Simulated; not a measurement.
# How long does HSE06 take for CuIn32O48?

The system is a supercell of composition CuIn32O48 with a charge of +1 per cell. A run at the HSE06 level (81 atoms, 1×1×1 k mesh) took 11 s, on one NVIDIA H100 GPU and 4 threads of an AMD EPYC 7R13 (Zen 3).

Cell: 81 atoms, edges of 10.289 Å, angles of 90°, 13.45 Å³ per atom. Single points with forces, run with an electronic-structure code. Settings: no spin polarisation. Each run used one NVIDIA H100 GPU and 4 threads of an AMD EPYC 7R13 (Zen 3).

| Method | Basis | k mesh | Gap (eV) | Largest force (eV/Å) | Wall time |
| --- | --- | --- | --- | --- | --- |
| PBE | PAW (an earlier set), 420 eV | 1×1×1 shifted | 1.07 | 0.426 | 2.6 s |
| r²SCAN | PAW (an earlier set), 500 eV | 1×1×1 | 0.53 | 0.110 | 3.9 s |
| HSE06 | PAW (an earlier set), 420 eV | 1×1×1 | 1.61 | 0.387 | 11 s |

No ratio to PBE is drawn for r²SCAN or HSE06, since the runs differ in settings.

Each time is the wall time of a single run on a host shared with other jobs, which makes it rough. Other jobs may have used the GPU too. The times of the program are those of a development build of December 2026. Gaps lie between the cell's highest filled and lowest empty level on the k mesh. Results belong to these settings; their convergence is not shown here.
